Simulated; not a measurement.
# How long does r²SCAN take for HF?

The system is a crystal of composition HF. A relaxation of cell and atoms at the r²SCAN+rVV10 level (4 atoms, 8×8×8 k mesh) took 2.1 min, on 2 threads of an Intel Xeon 6975P-C (Granite Rapids).

Starting cell: 4 atoms, space group Cmcm, edges of 4.653, 4.653 and 3.362 Å, angles of 90°, 90° and 138.9°, 11.95 Å³ per atom. Relaxation of cell and atoms, computed with an electronic-structure code. Settings: plane waves to 500 eV with PAW; an 8×8×8 k mesh; no spin polarisation. r²SCAN+rVV10 took 2.1 min on 2 threads of an Intel Xeon 6975P-C (Granite Rapids). Result: relaxed volume 8.43 Å³/atom, gap 7.98 eV.

Starting cell: 4 atoms, space group Cmcm, edges of 4.220, 4.220 and 3.075 Å, angles of 90°, 90° and 141.5°, 8.53 Å³ per atom. Relaxation of cell and atoms, run with an electronic-structure code. Settings: plane waves to 420 eV with PAW; an 8×8×8 k mesh; no spin polarisation. PBEsol took 21 s on 2 threads of an Intel Xeon 6975P-C (Granite Rapids). Result: relaxed volume 11.95 Å³/atom, gap 6.73 eV.

The r²SCAN+rVV10 run was launched with `dft run input.yaml --threads 2 --pin off --max-ram 2211MiB --backend cpu --events-out ev --progress --plain --runs-dir out`.

Each time is the wall time of a single run on a host shared with other jobs, which makes it rough. The times of the program are those of a development build of December 2026. Gaps are read on the k mesh, which can miss the band edges. Results belong to these settings; their convergence is not shown here.
